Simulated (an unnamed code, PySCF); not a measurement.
# How long does MP2 take for C3H5FOSi?

C3H5FOSi (SMILES O[SiH2]C#CCF) has 11 atoms, and is taken here as neutral and with spin multiplicity 1. A run at the MP2/def2-TZVPP level (267 basis functions) took 8.1 s in the unnamed code, on 2 threads of an Intel Xeon at 2.7 GHz.

Neighbour distances include: Si–O 1.66 Å, Si–C 1.84 Å, C–F 1.37 Å, C–C 1.22 to 1.46 Å. NMR calculations, run with PySCF 2.14.0 (with in-house routines). Settings: pcSseg-2 (293 functions); density fitting. Hardware for each run: 1 thread of an Arm Neoverse V1.

| Method | Mean C shielding (ppm) | Mean H shielding (ppm) | HOMO–LUMO gap (eV) |
| --- | --- | --- | --- |
| LDA | 79.7 | 26.31 | 5.02 |
| PBE | 83.6 | 26.90 | 5.13 |
| B3LYP | 84.6 | 27.24 | 6.84 |
| PBE0 | 88.9 | 27.10 | 7.28 |
| mPW1PW91 | 88.5 | 27.16 | 7.31 |

Another geometry was used too. Neighbour distances include: Si–O 1.67 Å, Si–C 1.84 Å, C–F 1.38 Å, C–C 1.22 to 1.46 Å. Single points, run with the unnamed code. Each run used 2 threads of an Intel Xeon at 2.7 GHz.

| Method | Basis | Energy (hartree) | Correlation energy (hartree) | Wall time | Notes |
| --- | --- | --- | --- | --- | --- |
| MP2 | def2-TZVPP (267 functions) | −580.94850 | −1.07293 | 8.1 s | 10 frozen orbitals |
| CCSD(T) | def2-SVP (113 functions) | −580.32929 | −0.91598 | 15 s | 10 frozen orbitals |

No cost ratio is given, since the runs differ in settings.

Another geometry was used too. Neighbour distances include: Si–O 1.63 Å, Si–C 1.86 Å, C–F 1.38 Å, C–C 1.20 to 1.45 Å. Single point, computed with the unnamed code. Settings: def2-SVP (113 functions); no search from other starts. r²SCAN-D4 took 2.2 s on 2 threads of an Intel Xeon at 2.7 GHz. Result: energy −581.35842 hartree.

The MP2/def2-TZVPP run was launched with `dft run input.yaml --threads 2 --pin off --max-ram 4350MiB --events-out events.jsonl --progress --plain --runs-dir runs`.

Times are wall-clock times, each measured once on a host shared with other jobs, which makes it rough. The unnamed code was a development build of December 2026, and later builds may differ in speed. Unless noted, its times include a search for a lower state from other starts. The results hold for the settings shown, and need not be converged.
